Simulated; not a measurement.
# How long does full CI take for CHGa?

CHGa has 3 atoms, and is taken here with a charge of +1 and with spin multiplicity 4, which need not be its ground state. A run at the full CI/cc-pVDZ level (46 basis functions) took 39 s, on one NVIDIA H100 GPU and 2 threads of an AMD EPYC 7R13 (Zen 3).

Neighbour distances: Ga–C 1.90 Å, Ga–H 1.57 Å. Single points, run with an electronic-structure code.

| Method | Basis | Energy (hartree) | Correlation energy (hartree) | Wall time | Hardware | Notes |
| --- | --- | --- | --- | --- | --- | --- |
| PBE | cc-pVTZ (87 functions) | −1962.73601 | – | 1.4 s | 1 thread, AMD EPYC 7R13 (Zen 3) | unrestricted |
| B97M-V | cc-pVTZ (87 functions) | −1962.71913 | – | 4.6 s | 1 thread, AMD EPYC 7R13 (Zen 3) | unrestricted |
| r²SCAN | cc-pVTZ (87 functions) | −1963.05525 | – | 2.9 s | 1 thread, AMD EPYC 7R13 (Zen 3) | unrestricted |
| HF | cc-pVTZ (87 functions) | −1961.32646 | – | 1.0 s | 1 thread, AMD EPYC 7R13 (Zen 3) | unrestricted |
| B3LYP | cc-pVTZ (87 functions) | −1963.13093 | – | 1.6 s | 1 thread, AMD EPYC 7R13 (Zen 3) | unrestricted |
| PBE0 | cc-pVTZ (87 functions) | −1962.78310 | – | 1.6 s | 1 thread, AMD EPYC 7R13 (Zen 3) | unrestricted |
| ωB97M-V | cc-pVTZ (87 functions) | −1962.96171 | – | 5.5 s | 1 thread, AMD EPYC 7R13 (Zen 3) | unrestricted |
| B2PLYP | cc-pVTZ (87 functions) | −1962.63586 | – | 2.4 s | 1 thread, AMD EPYC 7R13 (Zen 3) | 15 frozen orbitals; unrestricted |
| RPA@PBE | cc-pVTZ (87 functions) | −1961.56198 | −0.27414 | 2.0 s | 1 thread, AMD EPYC 7R13 (Zen 3) | 15 frozen orbitals; unrestricted |
| CCSD(T) | cc-pVTZ (87 functions) | −1961.47309 | −0.14661 | 2.9 s | 1 thread, AMD EPYC 7R13 (Zen 3) | 15 frozen orbitals; unrestricted |
| CCSDT(Q) | cc-pVTZ (87 functions) | −1961.47446 | −0.14798 | 4.1 s | 1 × NVIDIA H100 + 2 threads, AMD EPYC 7R13 (Zen 3) | 15 frozen orbitals; unrestricted |
| CCSDTQ | cc-pVDZ (46 functions) | −1961.37216 | −0.12523 | 12 s | 1 × NVIDIA H100 + 2 threads, AMD EPYC 7R13 (Zen 3) | 15 frozen orbitals; unrestricted |
| full CI | cc-pVDZ (46 functions) | −1961.37202 | – | 39 s | 1 × NVIDIA H100 + 2 threads, AMD EPYC 7R13 (Zen 3) | 15 frozen orbitals; restricted open-shell |

No ratio to PBE/cc-pVTZ is drawn for the higher levels, because of different hardware or settings or searches for a lower state. CCSDT(Q)/cc-pVTZ lies 1.37 millihartree below CCSD(T)/cc-pVTZ.

The full CI/cc-pVDZ run was launched with `dft run in.yaml --threads 2 --pin off --events-out ev --progress --plain --max-ram 49920MiB --backend cuda --devices 0, --max-vram 37GiB`.

Times are wall-clock times, each measured once on a shared host, where other jobs can slow it. Other jobs may have used the GPU too. The times of the program are those of a development build of December 2026. Unless noted, its times include a search for a lower state from other starts. The results hold for the settings shown, and need not be converged.
